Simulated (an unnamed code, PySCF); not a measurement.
# TiSiNH4Cl3: results and run times by method

TiSiNH4Cl3 has 10 atoms, and is taken here as neutral and with spin multiplicity 1. A run at the CCSD(T)/def2-QZVPP level (524 basis functions) took 3.0 min in the unnamed code, on one NVIDIA H100 GPU and 2 threads of an AMD EPYC 7R13 (Zen 3).

Neighbour distances include: Ti–Cl 2.17 to 2.18 Å, Ti–Si 3.18 Å, Ti–N 1.82 Å, Si–N 1.77 Å. Single points, computed with the unnamed code.

| Method | Basis | Energy (hartree) | Dipole (D) | Wall time | Hardware | Notes |
| --- | --- | --- | --- | --- | --- | --- |
| LDA | def2-TZVPP | −2568.96303 | 2.79 | 1.6 s | 8 threads, Intel Xeon Platinum 8488C (Sapphire Rapids) | also forces |
| PBE-D4 | def2-TZVPP | −2576.08521 | 2.73 | 2.1 s | 8 threads, Intel Xeon Platinum 8488C (Sapphire Rapids) | also forces |
| B97M-V | def2-TZVPP | −2576.42086 | 2.69 | 6.3 s | 8 threads, Intel Xeon Platinum 8488C (Sapphire Rapids) | also forces |
| r²SCAN-D4 | def2-TZVPP | −2576.90668 | 2.81 | 3.6 s | 8 threads, Intel Xeon Platinum 8488C (Sapphire Rapids) | also forces |
| B3LYP-D4 | def2-TZVPP | −2577.17083 | 2.81 | 4.6 s | 8 threads, Intel Xeon Platinum 8488C (Sapphire Rapids) | also forces |
| PBE0-D4 | def2-TZVPP | −2576.22684 | 2.83 | 4.8 s | 8 threads, Intel Xeon Platinum 8488C (Sapphire Rapids) | also forces |
| ωB97M-V | def2-TZVPP | −2576.88125 | 2.82 | 11 s | 8 threads, Intel Xeon Platinum 8488C (Sapphire Rapids) | also forces |
| B2PLYP | def2-TZVPP | −2576.35298 | – | 6.9 s | 8 threads, Intel Xeon Platinum 8488C (Sapphire Rapids) |  |
| MP2 | def2-TZVPP | −2574.29224 | – | 3.9 s | 8 threads, Intel Xeon Platinum 8488C (Sapphire Rapids) |  |
| CCSD(T) | def2-TZVPP | −2574.41936 | – | 3.9 min | 8 threads, Intel Xeon Platinum 8488C (Sapphire Rapids) |  |
| CCSD(T) | def2-QZVPP (524 functions) | −2574.60433 | – | 3.0 min | 1 × NVIDIA H100 + 2 threads, AMD EPYC 7R13 (Zen 3) |  |

On like hardware and at like settings, r²SCAN-D4/def2-TZVPP took about 1.7 times as long as PBE-D4/def2-TZVPP, and ωB97M-V/def2-TZVPP about 5.4 times. No ratio to PBE-D4/def2-TZVPP is drawn for some of the others, since the runs differ in hardware or settings.

Another geometry was used too. Neighbour distances include: Ti–Cl 2.18 to 2.19 Å, Ti–Si 3.18 Å, Ti–N 1.84 Å, Si–N 1.75 Å. Single points, computed with PySCF 2.14.0. Settings: density fitting. Each run used 2 threads of an Intel Xeon Platinum 8488C (Sapphire Rapids).

| Method | Basis | Energy (hartree) | Correlation energy (hartree) | HOMO–LUMO gap (eV) | Dipole (D) | Notes |
| --- | --- | --- | --- | --- | --- | --- |
| PBE-D4 | def2-TZVPP (319 functions) | −2576.08587 | – | 3.08 | 2.65 |  |
| r²SCAN-D4 | def2-TZVPP (319 functions) | −2576.90783 | – | 3.44 | 2.74 |  |
| PBE0-D4 | def2-TZVPP (319 functions) | −2576.22735 | – | 5.33 | 2.75 |  |
| B2PLYP | def2-TZVPP (319 functions) | −2576.35383 | – | – | – | 26 frozen orbitals |
| MP2 | def2-TZVPP (319 functions) | −2574.29207 | −1.34801 | – | – | 26 frozen orbitals |
| CCSD(T) | def2-SVP (137 functions) | −2573.25509 | −1.08376 | – | – | 26 frozen orbitals |

The CCSD(T)/def2-SVP run was launched with `python input.py`.

Each time is the wall time of a single run on a host shared with other jobs, which makes it rough. Other jobs may have used the GPU too. The unnamed code was a development build of December 2026, and later builds may differ in speed. Unless noted, its times include a search for a lower state from other starts. Results belong to these settings; their convergence is not shown here.
